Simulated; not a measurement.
# C5H5FOSe: results and run times by method

C5H5FOSe (SMILES O=CC1C=C(F)C[Se]1) has 13 atoms, and is taken here as neutral and with spin multiplicity 1. A run at the CCSD(T)/def2-SVP level (155 basis functions) needed 62 s, on 4 threads of an Arm Neoverse V1. Every run below took under five minutes.

Neighbour distances include: C–Se 1.98 to 2.01 Å, C–F 1.34 Å, C–O 1.21 Å, C–C 1.35 to 1.53 Å. Single points, computed with an electronic-structure code. Each one ran with 4 threads of an Arm Neoverse V1.

| Method | Basis | Energy (hartree) | Correlation energy (hartree) | Wall time | Notes |
| --- | --- | --- | --- | --- | --- |
| MP2 | def2-TZVPP (335 functions) | −2768.04532 | −1.54586 | 13 s | 16 frozen orbitals |
| CCSD(T) | def2-SVP (155 functions) | −2767.10938 | −1.34117 | 62 s | 16 frozen orbitals |

No ratio is drawn from the two times, since the runs differ in settings.

Another geometry was used too. Neighbour distances include: C–Se 1.97 to 2.01 Å, C–F 1.34 Å, C–O 1.20 Å, C–C 1.32 to 1.50 Å. Single point, run with an electronic-structure code. Settings: def2-SVP (155 functions); no search from other starts. r²SCAN-D4 took 2.6 s on 4 threads of an Arm Neoverse V1. Result: energy −2769.35702 hartree.

The CCSD(T)/def2-SVP run was launched with `dft run input.yaml --threads 4 --pin off --max-ram 7830MiB --events-out events.jsonl --progress --plain --runs-dir runs`.

Each time is the wall time of a single run on a shared host, where other jobs can slow it. The program was a development build of December 2026, and later builds may differ in speed. Unless noted, its times include a search for a lower state from other starts. Results belong to these settings; their convergence is not shown here.
